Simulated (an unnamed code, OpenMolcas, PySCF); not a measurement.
# YF3: results and run times by method

YF3 has 4 atoms, and is taken here as neutral and with spin multiplicity 1. A run at the CCSD(T)/def2-TZVPP level (149 basis functions) took 29 s in the unnamed code, on 4 threads of an Arm Neoverse V1, building on an earlier run.

Neighbour distances: Y–F 2.00 Å. Single points, run with the unnamed code. Settings: no search from other starts. Hardware for each run: 4 threads of an Arm Neoverse V1.

| Method | Basis | Energy (hartree) | Correlation energy (hartree) | HOMO–LUMO gap (eV) | Wall time | Notes |
| --- | --- | --- | --- | --- | --- | --- |
| PBE-D4 | def2-TZVP (133 functions) | −337.98001 | – | 5.41 | 0.85 s | core potential; started from an earlier run |
| revPBE-D4 | def2-TZVP (133 functions) | −338.18678 | – | 5.41 | 0.85 s | core potential; started from an earlier run |
| r²SCAN-D4 | def2-TZVP (133 functions) | −338.14952 | – | 6.36 | 1.8 s | core potential; started from an earlier run |
| HF | STO-3G (42 functions) | −3591.83732 | – | 13.69 | 0.20 s |  |
| LC-ωPBE | def2-TZVP (133 functions) | −338.11517 | – | 12.92 | 1.1 s | core potential; started from an earlier run |
| PBE0-D4 | def2-TZVP (133 functions) | −337.95552 | – | 8.11 | 0.95 s | core potential; started from an earlier run |
| ωB97X-V | def2-TZVP (133 functions) | −338.12809 | – | 12.45 | 3.2 s | core potential; started from an earlier run |
| PBE-QIDH | def2-TZVP (133 functions) | −337.86124 | – | – | 1.9 s | 3 frozen orbitals; core potential; started from an earlier run |
| MP2 | def2-TZVP (133 functions) | −337.60215 | −0.99834 | – | 0.70 s | 3 frozen orbitals; core potential; started from an earlier run |
| RPA@PBE | def2-TZVP (133 functions) | −338.00238 | −1.46464 | – | 1.8 s | 3 frozen orbitals; core potential; started from an earlier run |
| CCSD(T) | def2-TZVPP (149 functions) | −337.64690 | −1.03924 | – | 29 s | 3 frozen orbitals; core potential; started from an earlier run |

No ratio to PBE-D4/def2-TZVP is drawn for the higher levels, because of different settings or a start from an earlier run.

Neighbour distances: Y–F 2.00 Å. Single points, computed with OpenMolcas 26.06. Settings: def2-SVP (73 functions); core potential. Hardware for each run: 1 thread of an Arm Neoverse V2.

| Method | Energy (hartree) | Correlation energy (hartree) | HOMO–LUMO gap (eV) | Notes |
| --- | --- | --- | --- | --- |
| PBE | −337.60170 | – | 5.27 | also forces |
| r²SCAN | −337.76816 | – | 6.24 | also forces |
| HF | −336.22368 | – | 15.54 | also forces |
| PBE0 | −337.57955 | – | 8.00 | also forces |
| B2PLYP | −337.55948 | – | – | 3 frozen orbitals |
| MP2 | −336.96510 | −0.74142 | – | 3 frozen orbitals |
| CCSD(T) | −336.98217 | −0.75849 | – | 3 frozen orbitals |

MP2 gives 98 % of the correlation energy of CCSD(T).

Neighbour distances: Y–F 2.00 Å. Single points, computed with PySCF 2.14.0. Settings: def2-TZVPP (149 functions); density fitting; core potential. Each run used 1 thread of an Intel Xeon at 2.5 GHz (Skylake/Cascade Lake).

| Method | Energy (hartree) | Correlation energy (hartree) | HOMO–LUMO gap (eV) | Dipole (D) | Notes |
| --- | --- | --- | --- | --- | --- |
| PBE-D4 | −337.98402 | – | 5.47 | 0.04 |  |
| r²SCAN-D4 | −338.15295 | – | 6.42 | 0.05 |  |
| B3LYP-D4 | −338.27693 | – | 7.51 | 0.05 |  |
| PBE-QIDH | −337.87105 | – | – | – | 3 frozen orbitals |
| CCSD(T) | −337.64719 | −1.03924 | – | – | 3 frozen orbitals |

No ratio to PBE-D4 is drawn for the higher levels, because of possibly different loads on the hosts.

The CCSD(T)/def2-TZVPP (unnamed code) run was launched with `dft run in.yaml --threads 4 --pin off --events-out ev --progress --plain --max-ram 3916MiB`.

Each time is the wall time of a single run on a host shared with other jobs, which makes it rough. The times of the unnamed code are those of a development build of December 2026. The results hold for the settings shown, and need not be converged.
